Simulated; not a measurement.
# C8H12Nb: results and run times by method

C8H12Nb has 21 atoms, and is taken here with a charge of +1 and with spin multiplicity 1. A run at the PBE0-D4/def2-TZVP level (360 basis functions) finished in 11 s, on 4 threads of an Arm Neoverse V2.

Neighbour distances: Nb–C 2.10 Å, C–C 1.35 Å, C–H 1.10 Å. Single points, run with an electronic-structure code. Settings: def2-TZVP (360 functions); no search from other starts; core potential. Each run used 4 threads of an Arm Neoverse V2.
- PBE-D4 (started from an earlier run): 6.0 s; energy −368.40261 hartree, HOMO–LUMO gap 2.61 eV
- r²SCAN-D4 (started from an earlier run): 12 s; energy −368.62973 hartree, HOMO–LUMO gap 2.93 eV
- PBE0-D4: 11 s; energy −368.38589 hartree, HOMO–LUMO gap 4.48 eV

No ratio to PBE-D4 is drawn for r²SCAN-D4 or PBE0-D4, because of different settings or a start from an earlier run.

The PBE0-D4 run was launched with `dft run in.yaml --threads 4 --pin off --events-out ev --progress --plain --max-ram 6963MiB`.

Each time is the wall time of a single run on a shared host, where other jobs can slow it. The times of the program are those of a development build of December 2026. The results hold for the settings shown, and need not be converged.
